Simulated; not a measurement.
# How long does r²SCAN take for CrF4?

The system is a crystal of composition CrF4. A relaxation of cell and atoms at the r²SCAN level (20 atoms, 4×4×8 k mesh) needed 10 min, on 4 threads of an Intel Xeon Platinum 8375C (Ice Lake).

Starting cell: 20 atoms, space group P4_2/mnm, edges of 8.847, 8.847 and 3.830 Å, angles of 90°, 14.99 Å³ per atom. Relaxations of cell and atoms, computed with an electronic-structure code. Further output: populations. Settings: a 4×4×8 k mesh; spin-polarised.
- PBE (plane waves to 420 eV with PAW): 43 min on 1 thread of an Arm Neoverse V1; relaxed volume 15.92 Å³/atom, gap 0.08 eV, net moment 8.00 μB
- r²SCAN (plane waves to 500 eV with PAW): 10 min on 4 threads of an Intel Xeon Platinum 8375C (Ice Lake); relaxed volume 12.72 Å³/atom, gap 0.80 eV, net moment 8.00 μB

No ratio is drawn from the two times, since the runs differ in hardware and settings.

The r²SCAN run was launched with `dft run input.yaml --threads 4 --pin off --max-ram 8192MiB --backend cpu --events-out ev --progress --plain --runs-dir out`.

Each time is the wall time of a single run on a host shared with other jobs, which makes it rough. The program was a development build of December 2026, and later builds may differ in speed. With spin, its times can include a search for a lower state. Gaps are read on the k mesh, which can miss the band edges. Some runs may not have reached the lowest state. Results belong to these settings; their convergence is not shown here.
